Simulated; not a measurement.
# How long does r²SCAN take for HfAl2Pb4?

The system is a crystal of composition HfAl2Pb4. A run at the r²SCAN level (7 atoms, 8×8×4 k mesh) took 1.9 min, on 1 thread of an Arm Neoverse V1. Every run below took under five minutes.

Cell: 7 atoms, space group P-4m2, edges of 4.668, 4.668 and 8.921 Å, angles of 90°, 27.78 Å³ per atom. Single points with forces and stress, run with an electronic-structure code. Settings: no spin polarisation. Each one ran with 1 thread of an Arm Neoverse V1.
- PBE (plane waves to 420 eV with PAW; 6×6×4 mesh): 34 s; no gap, pressure 0.1 GPa, largest force 0.044 eV/Å
- r²SCAN (plane waves to 500 eV with PAW; 8×8×4 mesh): 1.9 min; no gap, pressure −1.2 GPa, largest force 0.109 eV/Å

No cost ratio is given, since the runs differ in settings.

The r²SCAN run was launched with `dft run input.yaml --threads 1 --pin off --max-ram 2560MiB --backend cpu --events-out ev --progress --plain --runs-dir out`.

Times are wall-clock times, each measured once on a host shared with other jobs, which makes it rough. The times of the program are those of a development build of December 2026. The results hold for the settings shown, and need not be converged.
